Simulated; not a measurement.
# GePHO: results and run times by method

GePHO (SMILES [O]1[P]=[GeH]1) has 4 atoms, and is taken here as neutral and with spin multiplicity 1. A run at the r²SCAN-D4/def2-SVP level (69 basis functions) needed 1.8 s, on 1 thread of an Arm Neoverse V1. Every run below took under ten seconds.

Neighbour distances: Ge–P 2.29 Å, Ge–O 2.15 Å, P–O 1.52 Å, Ge–H 1.67 Å. Single points, run with an electronic-structure code. Hardware for each run: 1 thread of an Arm Neoverse V1.

| Method | Basis | Energy (hartree) | Wall time | Notes |
| --- | --- | --- | --- | --- |
| r²SCAN-D4 | def2-SVP (69 functions) | −2493.63560 | 1.8 s | no search from other starts |
| HF | STO-3G (33 functions) | −2462.96224 | 0.24 s |  |

No cost ratio is given, since the runs differ in settings.

The r²SCAN-D4/def2-SVP run was launched with `dft run input.yaml --threads 1 --pin off --max-ram 2610MiB --events-out events.jsonl --progress --plain --runs-dir runs`.

Each time is the wall time of a single run on a host shared with other jobs, which makes it rough. The times of the program are those of a development build of December 2026. Unless noted, its times include a search for a lower state from other starts. The results hold for the settings shown, and need not be converged.
